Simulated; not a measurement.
# What HF and r²SCAN cost for C5H6ClF3

C5H6ClF3 (SMILES CC(C(F)=CCl)C(F)F) has 15 atoms, and is taken here as neutral and with spin multiplicity 1. A run at the r²SCAN-D4/def2-SVP level (160 basis functions) needed 2.8 s, on 4 threads of an Arm Neoverse V1. Every run below took under ten seconds.

Neighbour distances: C–Cl 1.71 Å, C–F 1.35 Å, C–C 1.33 to 1.53 Å, C–H 1.08 to 1.10 Å. Single points, computed with an electronic-structure code. Each run used 4 threads of an Arm Neoverse V1.
- r²SCAN-D4 (def2-SVP, 160 functions; no search from other starts): 2.8 s; energy −953.06333 hartree
- HF (STO-3G, 55 functions): 0.28 s; energy −939.18490 hartree

No cost ratio is given, since the runs differ in settings.

The r²SCAN-D4/def2-SVP run was launched with `dft run input.yaml --threads 4 --pin off --max-ram 7830MiB --events-out events.jsonl --progress --plain --runs-dir runs`.

Times are wall-clock times, each measured once on a shared host, where other jobs can slow it. The times of the program are those of a development build of December 2026. Unless noted, its times include a search for a lower state from other starts. The results hold for the settings shown, and need not be converged.
